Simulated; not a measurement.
# What PBEsol and HSE06 cost for In5Al3P8

The system is a periodic cell of composition In5Al3P8. A run at the HSE06+SOC level (64 atoms, 1×1×1 k mesh) needed 8.6 min, on one NVIDIA H100 GPU and 4 threads of an AMD EPYC 7R13 (Zen 3).

Cell: 64 atoms, space group P1, edges of 11.437 Å, angles of 90°, 23.38 Å³ per atom. Single point with forces, populations and analysis of states, run with an electronic-structure code. Settings: plane waves to 420 eV with fully relativistic PAW; a 1×1×1 k mesh; noncollinear spin. HSE06+SOC took 8.6 min on one NVIDIA H100 GPU and 4 threads of an AMD EPYC 7R13 (Zen 3). Result: gap 2.23 eV, largest force 0.086 eV/Å.

Starting cell: 64 atoms, space group P1, edges of 11.446 Å, angles of 90°, 23.43 Å³ per atom. Relaxation of the atoms and part of the cell, run with an electronic-structure code. Further output: populations. Settings: plane waves to 420 eV with PAW; a 1×1×1 shifted k mesh; no spin polarisation; symmetry off. PBEsol took 40 s on one NVIDIA H100 GPU and 4 threads of an AMD EPYC 7R13 (Zen 3). Result: relaxed volume 23.38 Å³/atom, gap 1.99 eV.

The HSE06+SOC run was launched with `dft run in.yaml --threads 4 --pin off --max-ram 42750MiB --runs-dir r --events-out ev --progress --plain --backend cuda --devices 0, --max-vram 37GiB`.

Each time is the wall time of a single run on a host shared with other jobs, which makes it rough. Other jobs may have used the GPU too. The program was a development build of December 2026, and later builds may differ in speed. With spin, its times can include a search for a lower state. Gaps are read on the k mesh, which can miss the band edges. The results hold for the settings shown, and need not be converged.
